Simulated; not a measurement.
# How long does HSE06 take for P3N5?

The system is a crystal of composition P3N5. A run at the HSE06 level (16 atoms, 4×4×2 k mesh) needed 2.4 min, on one NVIDIA H100 GPU and 2 threads of an AMD EPYC 7R13 (Zen 3). Every run below took under five minutes.

Cell: 16 atoms, space group C2/c, edges of 5.012, 5.012 and 9.183 Å, angles of 110.6°, 110.6° and 71.6°, 12.32 Å³ per atom. Single points with forces, stress and bands on a path, computed with an electronic-structure code. Settings: no spin polarisation. Each one ran with one NVIDIA H100 GPU and 2 threads of an AMD EPYC 7R13 (Zen 3).

| Method | Basis | k mesh | Gap (eV) | Pressure (GPa) | Largest force (eV/Å) | Wall time | Notes |
| --- | --- | --- | --- | --- | --- | --- | --- |
| PBE | PAW, 420 eV | 6×6×4 | 3.67 | 5.6 | 0.285 | 37 s |  |
| r²SCAN | PAW, 500 eV | 6×6×4 | 4.15 | 0.0 | 0.002 | 36 s |  |
| HSE06 | PAW, 420 eV | 4×4×2 | 5.06 | −0.9 | 0.114 | 2.4 min |  |
| PBE0 | PAW, 420 eV | 4×4×2 | 5.81 | −1.1 | 0.121 | 2.1 min | also fields on a grid |

No ratio to PBE is drawn for r²SCAN, HSE06 or PBE0, since the runs differ in settings.

Starting cell: 16 atoms, space group C2/c, edges of 5.053, 5.053 and 9.260 Å, angles of 110.5°, 110.5° and 71.5°, 12.64 Å³ per atom. Relaxation of cell and atoms, run with an electronic-structure code. Settings: plane waves to 500 eV with PAW; a 6×6×4 k mesh; no spin polarisation. r²SCAN took 48 s on one NVIDIA H100 GPU and 2 threads of an AMD EPYC 7R13 (Zen 3). Result: relaxed volume 12.32 Å³/atom, gap 4.15 eV.

Times are wall-clock times, each measured once on a host shared with other jobs, which makes it rough. Other jobs may have used the GPU too. The program was a development build of December 2026, and later builds may differ in speed. Gaps are read on the k mesh, which can miss the band edges. Results belong to these settings; their convergence is not shown here.
